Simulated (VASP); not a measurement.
# What PBE and r²SCAN cost for BeH2

The system is a crystal of composition BeH2. A run at the r²SCAN level (18 atoms, 4×6×4 k mesh) needed 20 min in VASP, with 1 MPI rank on an Intel Xeon Platinum 8259CL (Cascade Lake).

Cell: 18 atoms, space group P2_1, edges of 6.563, 4.033 and 6.714 Å, angles of 90°, 118.5° and 90°, 8.68 Å³ per atom. Single points with forces and stress, computed with VASP 6.6.1. Settings: a 4×6×4 k mesh; no spin polarisation.

| Method | Basis | Gap (eV) | Pressure (GPa) | Largest force (eV/Å) | Wall time | Hardware |
| --- | --- | --- | --- | --- | --- | --- |
| PBE | PAW (Be, H), 600 eV | 5.77 | 0.1 | 0.009 | 2.5 min | 1 MPI rank, AMD EPYC (Zen 5) |
| r²SCAN | PAW (Be, H), 660 eV | 6.22 | −0.5 | 0.058 | 20 min | 1 MPI rank, Intel Xeon Platinum 8259CL (Cascade Lake) |

No ratio is drawn from the two times, since the runs differ in hardware and settings. The time of r²SCAN includes a first step with PBE, which took 5.1 min.

Each step of the r²SCAN run was launched with `mpirun -np 1 vasp_std > vasp.out`.

Each time is the wall time of a single run on a host shared with other jobs, which makes it rough. Gaps are read on the k mesh, which can miss the band edges. The results hold for the settings shown, and need not be converged.
